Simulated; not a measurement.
# How long does PBE0 take for SiH3O2?

SiH3O2 (SMILES O[SiH+]O) has 6 atoms, and is taken here with a charge of +1 and with spin multiplicity 3, which need not be its ground state. A run at the PBE0/def2-TZVPD level (150 basis functions) finished in 50 s, on 1 thread of an AMD EPYC (Zen 3).

Neighbour distances: Si–O 1.58 Å, Si–H 1.46 Å, O–H 0.97 Å. Single point, run with an electronic-structure code. Settings: def2-TZVPD (150 functions); unrestricted. PBE0 took 50 s on 1 thread of an AMD EPYC (Zen 3). Result: energy −441.07707 hartree.

Another geometry was used too. Neighbour distances: Si–O 1.55 to 1.56 Å, Si–H 1.43 Å, O–H 0.96 Å. Single point, run with an electronic-structure code. Settings: def2-SVP (61 functions); unrestricted; no search from other starts. r²SCAN-D4 took 5.4 s on 1 thread of an AMD EPYC (Zen 3). Result: energy −440.95943 hartree.

The PBE0/def2-TZVPD run was launched with `dft run input.yaml --threads 1 --pin off --max-ram 2610MiB --events-out events.jsonl --progress --plain --runs-dir runs`.

Times are wall-clock times, each measured once on a shared host, where other jobs can slow it. The program was a development build of December 2026, and later builds may differ in speed. Unless noted, its times include a search for a lower state from other starts. Results belong to these settings; their convergence is not shown here.
